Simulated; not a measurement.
# How long does MP2 take for Ta2Te4?

Ta2Te4 has 6 atoms, and is taken here as neutral and with spin multiplicity 1. A run at the MP2/def2-TZVP level (280 basis functions) finished in 35 s, on 4 threads of an Arm Neoverse V1, building on an earlier run.

Neighbour distances: Ta–Ta 2.34 Å, Ta–Te 2.67 to 2.70 Å, Te–Te 2.75 Å. Single points, computed with an electronic-structure code. Settings: def2-TZVP (280 functions); no search from other starts; core potential; started from an earlier run. Each one ran with 4 threads of an Arm Neoverse V1.

| Method | Energy (hartree) | Correlation energy (hartree) | HOMO–LUMO gap (eV) | Dipole (D) | Wall time | Notes |
| --- | --- | --- | --- | --- | --- | --- |
| PBE-D4 | −1186.34922 | – | 0.93 | 3.22 | 9.0 s | also forces |
| r²SCAN-D4 | −1186.74797 | – | 1.11 | – | 18 s |  |
| HF | −1180.82919 | – | 6.70 | – | 43 s |  |
| PBE0-D4 | −1186.29790 | – | 2.31 | – | 21 s |  |
| B2PLYP | −1185.33451 | – | – | – | 29 s | 16 frozen orbitals |
| MP2 | −1183.49219 | −2.66295 | – | – | 35 s | 16 frozen orbitals |

No ratio to PBE-D4 is drawn for the higher levels, since the runs differ in settings.

The MP2 run was launched with `dft run in.yaml --threads 4 --pin off --events-out ev --progress --plain --max-ram 4787MiB`.

Times are wall-clock times, each measured once on a host shared with other jobs, which makes it rough. The times of the program are those of a development build of December 2026. The results hold for the settings shown, and need not be converged.
